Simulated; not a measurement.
# GeNO2F: results and run times by method

GeNO2F (SMILES O=[N+]([O-])[Ge][F]) has 5 atoms, and is taken here as neutral and with spin multiplicity 3, which need not be its ground state. A run at the r²SCAN-D4/def2-SVP level (88 basis functions) needed 1.4 s, on 2 threads of an Intel Xeon 6975P-C (Granite Rapids). Every run below took under ten seconds.

Neighbour distances: Ge–F 1.79 Å, Ge–N 2.04 Å, N–O 1.22 to 1.24 Å. Single points, run with an electronic-structure code. Settings: unrestricted. Each one ran with 2 threads of an Intel Xeon 6975P-C (Granite Rapids).
- r²SCAN-D4 (def2-SVP, 88 functions; no search from other starts): 1.4 s; energy −2381.28291 hartree
- HF (STO-3G, 38 functions): 1.8 s; energy −2351.04765 hartree

No cost ratio is given, since the runs differ in settings.

The r²SCAN-D4/def2-SVP run was launched with `dft run input.yaml --threads 2 --pin off --max-ram 4350MiB --events-out events.jsonl --progress --plain --runs-dir runs`.

Each time is the wall time of a single run on a host shared with other jobs, which makes it rough. The times of the program are those of a development build of December 2026. Unless noted, its times include a search for a lower state from other starts. Results belong to these settings; their convergence is not shown here.
